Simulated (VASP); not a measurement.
# Timings for GeBr4: PBE, r²SCAN and more

The system is a crystal of composition GeBr4. A run at the r²SCAN level (10 atoms, 4×4×4 k mesh) took 12 min in VASP, with 4 MPI ranks on an AMD EPYC 9R45 (Zen 5).

Cell: 10 atoms, space group P-42_1c, edges of 8.910, 8.910 and 6.522 Å, angles of 90°, 51.78 Å³ per atom. Single points with forces and stress, run with VASP 6.6.1. Settings: plane waves to 520 eV with PAW (Br, Ge_d); no spin polarisation.
- PBE (2×2×3 mesh): 47 s with 1 MPI rank on an Intel Xeon Platinum 8488C (Sapphire Rapids); gap 3.06 eV, pressure −0.1 GPa, largest force 0.016 eV/Å
- PBEsol (4×4×4 mesh): 2.0 min with 4 MPI ranks on an Intel Xeon 6975P-C (Granite Rapids); gap 3.03 eV, pressure −0.7 GPa, largest force 0.297 eV/Å
- r²SCAN (4×4×4 mesh): 12 min with 4 MPI ranks on an AMD EPYC 9R45 (Zen 5); gap 3.50 eV, pressure −0.9 GPa, largest force 0.333 eV/Å

No ratio to PBE is drawn for r²SCAN, since the runs differ in hardware and settings. From PBEsol to r²SCAN the gap goes from 3.03 to 3.50 eV. A busy host probably lengthened the run of PBEsol.

The r²SCAN run was launched with `mpirun -np 4 vasp_std > vasp.out`.

Times are wall-clock times, each measured once on a shared host, where other jobs can slow it. Gaps are read on the k mesh, which can miss the band edges. Results belong to these settings; their convergence is not shown here.
